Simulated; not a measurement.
The cost of calculations on SiPH4O

SiPH4O (SMILES O[SiH2][PH-]) has 7 atoms, and is taken here with a charge of −1 and with spin multiplicity 1. A run at the CCSD(T)/def2-SVPD level (103 basis functions) finished in 4.2 s, on 2 threads of an Arm Neoverse V1.

Neighbour distances include: Si–P 2.19 Å, Si–O 1.76 Å, P–H 1.45 Å, Si–H 1.52 Å. Single points, run with an electronic-structure code. Hardware for each run: 2 threads of an Arm Neoverse V1.

Method   Basis                        Energy (hartree)  Correlation energy (hartree)  HOMO–LUMO gap (eV)  Wall time  Notes
PBE0     def2-TZVPD (162 functions)   −708.27589        –                             4.28                3.0 s      also forces
MP2      def2-TZVPPD (204 functions)  −707.52135        −0.54608                      –                   3.0 s      11 frozen orbitals
CCSD(T)  def2-SVPD (103 functions)    −707.16942        −0.50464                      –                   4.2 s      11 frozen orbitals

No ratio to PBE0/def2-TZVPD is drawn for MP2/def2-TZVPPD or CCSD(T)/def2-SVPD, since the runs differ in settings.

Another geometry was used too. Neighbour distances include: Si–P 2.15 Å, Si–O 1.66 Å, P–H 1.35 Å, Si–H 1.48 Å. Single point, run with an electronic-structure code. Settings: def2-SVPD (103 functions); no search from other starts. r²SCAN-D4 took 1.5 s on 2 threads of an Arm Neoverse V1. Result: energy −708.20217 hartree.

The CCSD(T)/def2-SVPD run was launched with:
    dft run input.yaml --threads 2 --pin off --max-ram 4350MiB --events-out events.jsonl --progress --plain --runs-dir runs

Each time is the wall time of a single run on a shared host, where other jobs can slow it. The program was a development build of December 2026, and later builds may differ in speed. Unless noted, its times include a search for a lower state from other starts. The results hold for the settings shown, and need not be converged.
